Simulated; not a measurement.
# What wPBEh and LC-ωPBE cost for C2H6SSi

C2H6SSi (SMILES [SiH3]CC=S) has 10 atoms, and is taken here as neutral and with spin multiplicity 3, which need not be its ground state. A run at the LC-ωPBE/aug-cc-pVTZ level (330 basis functions) finished in 41 s, on 2 threads of an Arm Neoverse V1.

Neighbour distances include: C–S 1.61 Å, Si–C 1.90 Å, C–C 1.47 Å, Si–H 1.48 to 1.49 Å. Single point with forces, computed with an electronic-structure code. Settings: def2-SVPD (139 functions); unrestricted. wPBEh took 7.5 s on 2 threads of an Arm Neoverse V1. Result: energy −766.81716 hartree, dipole 0.98 D.

Another geometry was used too. Neighbour distances include: C–S 1.62 Å, Si–C 1.87 Å, C–C 1.39 Å, Si–H 1.35 to 1.57 Å. The geometry need not be a minimum. Single point, run with an electronic-structure code. Settings: aug-cc-pVTZ (330 functions); restricted open-shell. LC-ωPBE took 41 s on 2 threads of an Arm Neoverse V1. Result: energy −767.14883 hartree.

The LC-ωPBE/aug-cc-pVTZ run was launched with `dft run in.yaml --threads 2 --pin off --events-out ev --progress --plain --max-ram 4352MiB`.

Each time is the wall time of a single run on a shared host, where other jobs can slow it. The program was a development build of December 2026, and later builds may differ in speed. Unless noted, its times include a search for a lower state from other starts. Results belong to these settings; their convergence is not shown here.
